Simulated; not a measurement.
# Cu2O2 at 10 levels of theory: results, times and hardware

Cu2O2 has 4 atoms, and is taken here as neutral and with spin multiplicity 1. A run at the CCSD(T)/def2-TZVPP level (190 basis functions) needed 62 s, on 4 threads of an Arm Neoverse V2, building on an earlier run.

Neighbour distances: Cu–Cu 2.34 Å, Cu–O 1.80 Å. Single points, computed with an electronic-structure code. Settings: no search from other starts; started from an earlier run. Each one ran with 4 threads of an Arm Neoverse V2.

| Method | Basis | Energy (hartree) | Correlation energy (hartree) | HOMO–LUMO gap (eV) | Wall time | Notes |
| --- | --- | --- | --- | --- | --- | --- |
| BLYP-D4 | def2-TZVP (152 functions) | −3431.70736 | – | 0.47 | 1.6 s |  |
| PBE-D4 | def2-TZVP (152 functions) | −3430.88171 | – | 0.44 | 1.8 s | also forces |
| r²SCAN-D4 | def2-TZVP (152 functions) | −3431.41325 | – | 0.76 | 3.3 s |  |
| HF | def2-TZVP (152 functions) | −3427.44979 | – | 10.30 | 3.6 s |  |
| B3LYP-D4 | def2-TZVP (152 functions) | −3431.58004 | – | 2.60 | 2.4 s |  |
| LC-ωPBE | def2-TZVP (152 functions) | −3430.94592 | – | 7.94 | 2.0 s |  |
| PBE0-D4 | def2-TZVP (152 functions) | −3430.82225 | – | 3.11 | 2.2 s |  |
| MP2 | def2-TZVP (152 functions) | −3428.93920 | −1.48939 | – | 6.0 s | 20 frozen orbitals |
| RPA@PBE | def2-TZVP (152 functions) | −3429.21795 | −1.89068 | – | 7.0 s | 20 frozen orbitals |
| CCSD(T) | def2-TZVPP (190 functions) | −3428.98224 | −1.52804 | – | 62 s | 20 frozen orbitals |

No ratio to PBE-D4/def2-TZVP is drawn for the higher levels, since the runs differ in settings.

The CCSD(T)/def2-TZVPP run was launched with `dft run in.yaml --threads 4 --pin off --events-out ev --progress --plain --max-ram 3916MiB`.

Each time is the wall time of a single run on a host shared with other jobs, which makes it rough. The times of the program are those of a development build of December 2026. Results belong to these settings; their convergence is not shown here.
